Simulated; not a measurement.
# How long does r²SCAN take for C2H5KOSn?

C2H5KOSn has 10 atoms, and is taken here as neutral and with spin multiplicity 1. A run at the r²SCAN-D4/def2-SVP level (117 basis functions) finished in 3.3 s, on 2 threads of an Arm Neoverse V1. Every run below took under ten seconds.

Neighbour distances include: K–Sn 3.21 Å, Sn–O 2.26 Å, Sn–C 2.23 Å, K–O 2.16 Å. Single points, computed with an electronic-structure code. Each run used 2 threads of an Arm Neoverse V1.

| Method | Basis | Energy (hartree) | Wall time | Notes |
| --- | --- | --- | --- | --- |
| r²SCAN-D4 | def2-SVP (117 functions) | −968.44190 | 3.3 s | no search from other starts; core potential |
| HF | STO-3G (60 functions) | −6707.93382 | 0.66 s |  |

No cost ratio is given, since the runs differ in settings.

The r²SCAN-D4/def2-SVP run was launched with `dft run input.yaml --threads 2 --pin off --max-ram 4350MiB --events-out events.jsonl --progress --plain --runs-dir runs`.

Times are wall-clock times, each measured once on a shared host, where other jobs can slow it. The times of the program are those of a development build of December 2026. Unless noted, its times include a search for a lower state from other starts. Results belong to these settings; their convergence is not shown here.
